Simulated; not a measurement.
# How long does CCSD(T) take for C5H4ClNS2?

C5H4ClNS2 (SMILES S=C(CCl)c1nccs1) has 13 atoms, and is taken here as neutral and with spin multiplicity 1. A run at the CCSD(T)/def2-SVP level (158 basis functions) finished in 60 s, on 4 threads of an Arm Neoverse V1. Every run below took under five minutes.

Neighbour distances include: C–Cl 1.81 Å, C–S 1.64 to 1.76 Å, C–N 1.32 to 1.35 Å, C–C 1.38 to 1.51 Å. Single points, run with an electronic-structure code. Each one ran with 4 threads of an Arm Neoverse V1.
- MP2 (def2-TZVPP, 368 functions; 21 frozen orbitals): 24 s; energy −1502.29446 hartree, correlation energy −1.53373 hartree
- CCSD(T) (def2-SVP, 158 functions; 21 frozen orbitals): 60 s; energy −1501.37367 hartree, correlation energy −1.32567 hartree

No cost ratio is given, since the runs differ in settings.

Another geometry was used too. Neighbour distances include: C–Cl 1.79 Å, C–S 1.64 to 1.76 Å, C–N 1.30 to 1.33 Å, C–C 1.37 to 1.49 Å. Single point, computed with an electronic-structure code. Settings: def2-SVP (158 functions); no search from other starts. r²SCAN-D4 took 3.3 s on 4 threads of an Arm Neoverse V1. Result: energy −1503.46224 hartree.

The CCSD(T)/def2-SVP run was launched with `dft run input.yaml --threads 4 --pin off --max-ram 7830MiB --events-out events.jsonl --progress --plain --runs-dir runs`.

Each time is the wall time of a single run on a host shared with other jobs, which makes it rough. The program was a development build of December 2026, and later builds may differ in speed. Unless noted, its times include a search for a lower state from other starts. The results hold for the settings shown, and need not be converged.
